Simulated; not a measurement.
# What PBE and r²SCAN cost for Co16H2S

The system is a slab of composition Co16H2S. A run at the r²SCAN level (19 atoms, 6×6×1 k mesh) needed 32 s, on one NVIDIA H100 GPU and 4 threads of an AMD EPYC 7R13 (Zen 3). Every run below took under a minute.

Cell: 19 atoms, edges of 5.020, 5.020 and 22.607 Å, angles of 90°, 90° and 60°. Single points with forces, computed with an electronic-structure code. Settings: a 6×6×1 k mesh; spin-polarised. Each run used one NVIDIA H100 GPU and 4 threads of an AMD EPYC 7R13 (Zen 3).
- PBE (plane waves to 420 eV with PAW): 21 s; no gap, largest force 0.716 eV/Å, net moment 26.91 μB
- revPBE-D3(BJ) (plane waves to 420 eV with PAW): 21 s; no gap, largest force 0.615 eV/Å, net moment 27.02 μB
- r²SCAN (plane waves to 500 eV with PAW): 32 s; no gap, net moment 28.59 μB

No ratio to PBE is drawn for r²SCAN, since the runs differ in settings. The forces show that the atoms are well away from equilibrium.

Times are wall-clock times, each measured once on a shared host, where other jobs can slow it. Other jobs may have used the GPU too. The times of the program are those of a development build of December 2026. Results belong to these settings; their convergence is not shown here.
